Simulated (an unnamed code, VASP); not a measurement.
Cr3S4: results and run times by method

The system is a crystal of composition Cr3S4. A run at the r²SCAN level (7 atoms, 5×5×4 k mesh) took 21 min in VASP, with 1 MPI rank on an AMD EPYC 7R13 (Zen 3).

Starting cell: 7 atoms, space group Cm, edges of 6.433, 6.433 and 5.869 Å, angles of 114.9°, 114.9° and 30.7°, 15.93 Å³ per atom. Relaxation of cell and atoms, run with the unnamed code. Further output: populations. Settings: plane waves to 420 eV with PAW; a 12×12×8 k mesh; spin-polarised; PBE. Result: relaxed volume 15.99 Å³/atom, no gap, net moment 3.88 μB.

Another cell: 7 atoms, space group C2/m, edges of 6.478, 6.478 and 5.694 Å, angles of 114.6°, 114.6° and 30.7°, 15.71 Å³ per atom. Single point with forces and stress, computed with VASP 6.6.1. Settings: plane waves to 550 eV with PAW (Cr_pv, S); a 5×5×4 k mesh; no spin polarisation. r²SCAN took 21 min with 1 MPI rank on an AMD EPYC 7R13 (Zen 3). Result: no gap, pressure −9.2 GPa, largest force 1.151 eV/Å.

The forces show that the atoms are well away from equilibrium. The time of r²SCAN includes a first step with PBE, which took 4.9 min.

Each step of the r²SCAN run was launched with:
    mpirun -np 1 vasp_std > vasp.out

Each time is the wall time of a single run on a host shared with other jobs, which makes it rough. Results belong to these settings; their convergence is not shown here.
